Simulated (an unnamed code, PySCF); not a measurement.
# What PBE and CCSD(T) cost for SnI3F

SnI3F (SMILES [F][Sn]([I])([I])[I]) has 5 atoms, and is taken here as neutral and with spin multiplicity 1. A run at the CCSD(T)/def2-SVP level (118 basis functions) finished in 24 s in the unnamed code, on 4 threads of an Arm Neoverse V2.

Neighbour distances: Sn–I 2.65 Å, Sn–F 1.91 Å. Single points, run with the unnamed code. Settings: core potential. Hardware for each run: 4 threads of an Arm Neoverse V2.

| Method | Basis | Energy (hartree) | Correlation energy (hartree) | HOMO–LUMO gap (eV) | Dipole (D) | Wall time | Notes |
| --- | --- | --- | --- | --- | --- | --- | --- |
| BLYP-D4 | def2-TZVPP (231 functions) | −1207.28873 | – | 2.59 | – | 2.7 s |  |
| revPBE-D4 | def2-TZVPP (231 functions) | −1207.64276 | – | 2.74 | – | 2.7 s |  |
| B97M-V | def2-TZVPP (231 functions) | −1207.41120 | – | 3.30 | – | 12 s |  |
| r²SCAN-D4 | def2-TZVPP (231 functions) | −1207.89061 | – | 3.10 | 1.84 | 6.5 s | also forces |
| CAM-B3LYP-D4 | def2-TZVPP (231 functions) | −1207.47218 | – | 6.68 | – | 6.0 s |  |
| HSE06-D4 | def2-TZVPP (231 functions) | −1207.44706 | – | 3.81 | – | 5.5 s |  |
| PBE0-D4 | def2-TZVPP (231 functions) | −1207.45683 | – | 4.56 | – | 4.8 s |  |
| PBE-QIDH | def2-TZVPP (231 functions) | −1206.78337 | – | – | – | 9.5 s | 17 frozen orbitals |
| MP2 | def2-TZVPP (231 functions) | −1205.04513 | −2.04292 | – | – | 6.5 s | 17 frozen orbitals |
| RPA@PBE | def2-TZVPP (231 functions) | −1205.53909 | −2.60811 | – | – | 9.5 s | 17 frozen orbitals |
| CCSD(T) | def2-SVP (118 functions) | −1203.50728 | −0.67755 | – | – | 24 s | 17 frozen orbitals |

On like hardware and at like settings, PBE-QIDH/def2-TZVPP took about 3.5 times as long as BLYP-D4/def2-TZVPP, MP2/def2-TZVPP about 2.4 times and RPA@PBE/def2-TZVPP about 3.5 times. No ratio to BLYP-D4/def2-TZVPP is drawn for r²SCAN-D4/def2-TZVPP or CCSD(T)/def2-SVP, since the runs differ in settings.

Neighbour distances: Sn–I 2.65 Å, Sn–F 1.91 Å. Single points, computed with PySCF 2.14.0. Settings: density fitting; core potential. Each one ran with 2 threads of an Intel Xeon Platinum 8488C (Sapphire Rapids).

| Method | Basis | Energy (hartree) | Correlation energy (hartree) | HOMO–LUMO gap (eV) | Dipole (D) | Notes |
| --- | --- | --- | --- | --- | --- | --- |
| PBE-D4 | def2-TZVPP (231 functions) | −1207.37486 | – | 2.70 | 1.81 |  |
| r²SCAN-D4 | def2-TZVPP (231 functions) | −1207.89059 | – | 3.10 | 1.85 |  |
| B3LYP-D4 | def2-TZVPP (231 functions) | −1207.86360 | – | 4.06 | 1.94 |  |
| B2PLYP | def2-TZVPP (231 functions) | −1206.73438 | – | – | – | 17 frozen orbitals |
| MP2 | def2-TZVPP (231 functions) | −1205.04488 | −2.04282 | – | – | 17 frozen orbitals |
| CCSD(T) | def2-SVP (118 functions) | −1203.50718 | −0.67765 | – | – | 17 frozen orbitals |

The CCSD(T)/def2-SVP (unnamed code) run was launched with `dft run in.yaml --threads 4 --pin off --events-out ev --progress --plain --max-ram 11315MiB`.

Each time is the wall time of a single run on a shared host, where other jobs can slow it. The times of the unnamed code are those of a development build of December 2026. Unless noted, its times include a search for a lower state from other starts. Results belong to these settings; their convergence is not shown here.
